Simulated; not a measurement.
RuZn34O36: results and run times by method

The system is a supercell of composition RuZn34O36 with a charge of +1 per cell. A run at the HSE06 level (71 atoms, 1×1×1 k mesh) took 5.2 min, on 8 threads of an Intel Xeon Platinum 8259CL (Cascade Lake), building on an earlier run. Every run below took under ten minutes.

Cell: 71 atoms, edges of 9.840, 9.840 and 10.588 Å, angles of 90°, 90° and 120°, 12.50 Å³ per atom. Single points with forces, computed with an electronic-structure code. Settings: spin-polarised; total moment held. Each run used 8 threads of an Intel Xeon Platinum 8259CL (Cascade Lake).

Method  Basis                         k mesh         Gap (eV)  Largest force (eV/Å)  Net moment (μB)  Wall time  Notes
PBE     PAW (an earlier set), 420 eV  1×1×1          0.32      0.011                 1.00             6.3 s      started from an earlier run
r²SCAN  PAW (an earlier set), 500 eV  2×2×2 shifted  0.64      0.284                 1.00             7.0 min
HSE06   PAW (an earlier set), 420 eV  1×1×1          1.49      1.299                 1.00             5.2 min    started from an earlier run; also populations, field gradients and analysis of states

No ratio to PBE is drawn for r²SCAN or HSE06, since the runs differ in settings. The gap is 1.17 eV wider with HSE06 than with PBE.

The HSE06 run was launched with:
    dft run input.yaml --threads 8 --pin off --max-ram 19783MiB --backend cpu --events-out ev --progress --plain --runs-dir out

Each time is the wall time of a single run on a host shared with other jobs, which makes it rough. The program was a development build of December 2026, and later builds may differ in speed. With spin, its times can include a search for a lower state. Gaps lie between the cell's highest filled and lowest empty level on the k mesh. The 1×1×1 mesh is coarse, and a denser one would cost more. The results hold for the settings shown, and need not be converged.
